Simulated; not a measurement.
# How long does CCSD(T) take for C3H8GeOSi?

C3H8GeOSi has 14 atoms, and is taken here as neutral and with spin multiplicity 1. A run at the CCSD(T)/def2-SVP level (146 basis functions) took 22 s, on 4 threads of an Intel Xeon Platinum 8259CL (Cascade Lake). Every run below took under a minute.

Neighbour distances include: Ge–O 1.79 Å, Ge–C 1.96 to 2.40 Å, Si–O 1.66 Å, C–C 1.35 to 1.52 Å. Single points, run with an electronic-structure code. Each run used 4 threads of an Intel Xeon Platinum 8259CL (Cascade Lake).

| Method | Basis | Energy (hartree) | Correlation energy (hartree) | Wall time | Notes |
| --- | --- | --- | --- | --- | --- |
| MP2 | def2-TZVPP (326 functions) | −2558.63211 | −1.09903 | 9.3 s | 18 frozen orbitals |
| CCSD(T) | def2-SVP (146 functions) | −2557.92739 | −0.99174 | 22 s | 18 frozen orbitals |

No cost ratio is given, since the runs differ in settings.

Another geometry was used too. Neighbour distances include: Ge–O 1.75 Å, Ge–C 1.98 to 2.44 Å, Si–O 1.62 Å, C–C 1.33 to 1.50 Å. Single point, computed with an electronic-structure code. Settings: def2-SVP (146 functions); no search from other starts. r²SCAN-D4 took 1.7 s on 4 threads of an Intel Xeon Platinum 8259CL (Cascade Lake). Result: energy −2560.21040 hartree.

The CCSD(T)/def2-SVP run was launched with `dft run input.yaml --threads 4 --pin off --max-ram 7830MiB --events-out events.jsonl --progress --plain --runs-dir runs`.

Each time is the wall time of a single run on a shared host, where other jobs can slow it. The times of the program are those of a development build of December 2026. Unless noted, its times include a search for a lower state from other starts. The results hold for the settings shown, and need not be converged.
